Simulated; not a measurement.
# Timings for AlN2H2: r²SCAN, CCSD(T) and more

AlN2H2 has 5 atoms, and is taken here with a charge of +1 and with spin multiplicity 1. A run at the CCSD(T)/def2-TZVPP level (132 basis functions) finished in 18 s, on 1 thread of an Arm Neoverse N1. Every run below took under a minute.

Neighbour distances: Al–N 2.39 Å, N–N 1.24 Å, N–H 1.04 Å. Single points, computed with an electronic-structure code. Each run used 1 thread of an Arm Neoverse N1.
- PBE0 (def2-TZVPD, 135 functions; also forces): 6.0 s; energy −352.63075 hartree, HOMO–LUMO gap 4.84 eV
- CCSD(T) (def2-TZVPP, 132 functions; 7 frozen orbitals): 18 s; energy −352.23164 hartree, correlation energy −0.48748 hartree

No ratio is drawn from the two times, since the runs differ in settings.

Another geometry was used too. Neighbour distances: Al–N 1.97 Å, N–N 1.27 Å, N–H 1.03 Å. Single point, run with an electronic-structure code. Settings: def2-SVP (56 functions); no search from other starts. r²SCAN-D4 took 1.9 s on 1 thread of an Arm Neoverse V1. Result: energy −352.54226 hartree.

The CCSD(T)/def2-TZVPP run was launched with `dft run input.yaml --threads 1 --pin off --max-ram 2610MiB --events-out events.jsonl --progress --plain --runs-dir runs`.

Times are wall-clock times, each measured once on a host shared with other jobs, which makes it rough. The times of the program are those of a development build of December 2026. Unless noted, its times include a search for a lower state from other starts. Results belong to these settings; their convergence is not shown here.
